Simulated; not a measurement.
# Timings for C3H5F2: BLYP, CCSD(T) and more

C3H5F2 (SMILES [CH2]CC(F)F) has 10 atoms, and is taken here as neutral and with spin multiplicity 2. A run at the CCSD(T)/def2-TZVPP level (225 basis functions) took 11 min, on 4 threads of an AMD EPYC 7B13 (Zen 3).

Neighbour distances: C–F 1.36 Å, C–C 1.48 to 1.51 Å, C–H 1.08 to 1.10 Å. Single points, computed with an electronic-structure code. Settings: unrestricted. Each one ran with 4 threads of an AMD EPYC 7B13 (Zen 3).

| Method | Basis | Energy (hartree) | Correlation energy (hartree) | Dipole (D) | Wall time | Notes |
| --- | --- | --- | --- | --- | --- | --- |
| BLYP-D4 | def2-TZVPP (225 functions) | −317.02275 | – | – | 2.1 s |  |
| revPBE-D4 | def2-TZVPP (225 functions) | −317.00257 | – | – | 2.1 s |  |
| B97M-V | def2-TZVPP (225 functions) | −317.01663 | – | – | 8.0 s |  |
| r²SCAN-D4 | def2-TZVPP (225 functions) | −316.93937 | – | 1.99 | 4.5 s | also forces |
| HSE06-D4 | def2-TZVPP (225 functions) | −316.74441 | – | – | 3.3 s |  |
| PBE0-D4 | def2-TZVPP (225 functions) | −316.75989 | – | – | 3.2 s |  |
| r²SCANh-D4 | def2-TZVPP (225 functions) | −316.92451 | – | – | 4.6 s |  |
| B2PLYP | def2-TZVPP (225 functions) | −316.87083 | – | – | 4.8 s | 5 frozen orbitals |
| MP2 | def2-QZVPP (435 functions) | −316.55472 | −1.05541 | – | 20 s | 5 frozen orbitals |
| RPA@PBE | def2-TZVPP (225 functions) | −316.98092 | −1.55283 | – | 4.9 s | 5 frozen orbitals |
| CCSD(T) | def2-TZVPP (225 functions) | −316.52845 | −1.04303 | – | 11 min | 5 frozen orbitals |

No ratio to BLYP-D4/def2-TZVPP is drawn for the higher levels, because of different settings or searches for a lower state.

The CCSD(T)/def2-TZVPP run was launched with `dft run in.yaml --threads 4 --pin off --events-out ev --progress --plain --max-ram 10444MiB`.

Each time is the wall time of a single run on a host shared with other jobs, which makes it rough. The program was a development build of December 2026, and later builds may differ in speed. Unless noted, its times include a search for a lower state from other starts. Results belong to these settings; their convergence is not shown here.
